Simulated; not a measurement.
# What PBE and CCSD(T) cost for C2H6AlFO

C2H6AlFO has 11 atoms, and is taken here as neutral and with spin multiplicity 1. A run at the CCSD(T)/def2-TZVPP level (250 basis functions) took 2.5 min, on 4 threads of an Arm Neoverse V1. Every run below took under five minutes.

Neighbour distances include: Al–F 1.68 Å, Al–C 2.41 Å, C–O 1.33 Å, C–C 1.34 Å. Single points, computed with an electronic-structure code. Each one ran with 4 threads of an Arm Neoverse V1.

| Method | Basis | Energy (hartree) | Correlation energy (hartree) | HOMO–LUMO gap (eV) | Dipole (D) | Wall time | Notes |
| --- | --- | --- | --- | --- | --- | --- | --- |
| PBE-D4 | def2-TZVPP (250 functions) | −497.06254 | – | 4.43 | 3.28 | 2.5 s | also forces |
| r²SCAN-D4 | def2-TZVPP (250 functions) | −497.32921 | – | 4.95 | 3.38 | 4.8 s | also forces |
| B3LYP-D4 | def2-TZVPP (250 functions) | −497.52426 | – | 6.33 | 3.29 | 4.3 s | also forces |
| PBE0-D4 | def2-TZVPP (250 functions) | −497.09483 | – | 6.72 | – | 2.7 s |  |
| ωB97X-V | def2-TZVPP (250 functions) | −497.35721 | – | 11.40 | – | 7.5 s |  |
| B2PLYP | def2-TZVPP (250 functions) | −497.18883 | – | – | – | 5.5 s | 9 frozen orbitals |
| MP2 | def2-QZVPP (478 functions) | −496.61751 | −0.98570 | – | – | 22 s | 9 frozen orbitals |
| CCSD(T) | def2-TZVPP (250 functions) | −496.59320 | −0.98101 | – | – | 2.5 min | 9 frozen orbitals |

On like hardware and at like settings, r²SCAN-D4/def2-TZVPP took about 1.9 times as long as PBE-D4/def2-TZVPP, and B3LYP-D4/def2-TZVPP about 1.8 times. No ratio to PBE-D4/def2-TZVPP is drawn for the other higher levels, since the runs differ in settings.

The CCSD(T)/def2-TZVPP run was launched with `dft run in.yaml --threads 4 --pin off --events-out ev --progress --plain --max-ram 10444MiB`.

Times are wall-clock times, each measured once on a shared host, where other jobs can slow it. The program was a development build of December 2026, and later builds may differ in speed. Unless noted, its times include a search for a lower state from other starts. The results hold for the settings shown, and need not be converged.
